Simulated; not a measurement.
# The cost of calculations on V2S3

The system is a crystal of composition V2S3. A run at the r²SCAN level (5 atoms, 12×12×6 k mesh) took 2.1 min, on 1 thread of an Arm Neoverse V1. Every run below took under five minutes.

Cell: 5 atoms, space group P-3m1, edges of 3.879, 3.879 and 6.464 Å, angles of 90°, 90° and 120°, 16.85 Å³ per atom. Single points with forces, stress and populations, run with an electronic-structure code. Settings: a 12×12×6 k mesh; spin-polarised. Each run used 1 thread of an Arm Neoverse V1.
- PBE (plane waves to 420 eV with PAW; also bands on a path, DOS, Bader charges and fields on a grid): 2.3 min; gap 0.23 eV, pressure 0.0 GPa, largest force 0.006 eV/Å, net moment 4.00 μB
- r²SCAN (plane waves to 500 eV with PAW): 2.1 min; gap 0.65 eV, pressure 0.8 GPa, largest force 0.038 eV/Å, net moment 4.00 μB

No ratio is drawn from the two times, since the runs differ in settings.

The r²SCAN run was launched with `dft run input.yaml --threads 1 --pin off --max-ram 2560MiB --backend cpu --events-out ev --progress --plain --runs-dir out`.

Times are wall-clock times, each measured once on a host shared with other jobs, which makes it rough. The program was a development build of December 2026, and later builds may differ in speed. With spin, its times can include a search for a lower state. Gaps are read on the k mesh, which can miss the band edges. Some runs may not have reached the lowest state. Results belong to these settings; their convergence is not shown here.
